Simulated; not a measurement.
# What r²SCAN and CCSD(T) cost for C3H5GeNO2

C3H5GeNO2 (SMILES N#CC1C[O][GeH2][O]1) has 12 atoms, and is taken here as neutral and with spin multiplicity 1. A run at the CCSD(T)/def2-SVP level (141 basis functions) needed 37 s, on 4 threads of an Arm Neoverse V1. Every run below took under a minute.

Neighbour distances include: Ge–O 1.80 to 1.81 Å, C–O 1.41 Å, C–N 1.16 Å, C–C 1.48 to 1.56 Å. Single points, run with an electronic-structure code. Each one ran with 4 threads of an Arm Neoverse V1.

| Method | Basis | Energy (hartree) | Correlation energy (hartree) | Wall time | Notes |
| --- | --- | --- | --- | --- | --- |
| MP2 | def2-TZVPP (304 functions) | −2397.57808 | −1.38253 | 11 s | 15 frozen orbitals |
| CCSD(T) | def2-SVP (141 functions) | −2396.75190 | −1.20562 | 37 s | 15 frozen orbitals |

No ratio is drawn from the two times, since the runs differ in settings.

Another geometry was used too. Neighbour distances include: Ge–O 1.78 Å, C–O 1.41 Å, C–N 1.14 Å, C–C 1.45 to 1.55 Å. Single point, computed with an electronic-structure code. Settings: def2-SVP (141 functions); no search from other starts. r²SCAN-D4 took 2.1 s on 4 threads of an Arm Neoverse V1. Result: energy −2398.83505 hartree.

The CCSD(T)/def2-SVP run was launched with `dft run input.yaml --threads 4 --pin off --max-ram 7830MiB --events-out events.jsonl --progress --plain --runs-dir runs`.

Times are wall-clock times, each measured once on a host shared with other jobs, which makes it rough. The program was a development build of December 2026, and later builds may differ in speed. Unless noted, its times include a search for a lower state from other starts. Results belong to these settings; their convergence is not shown here.
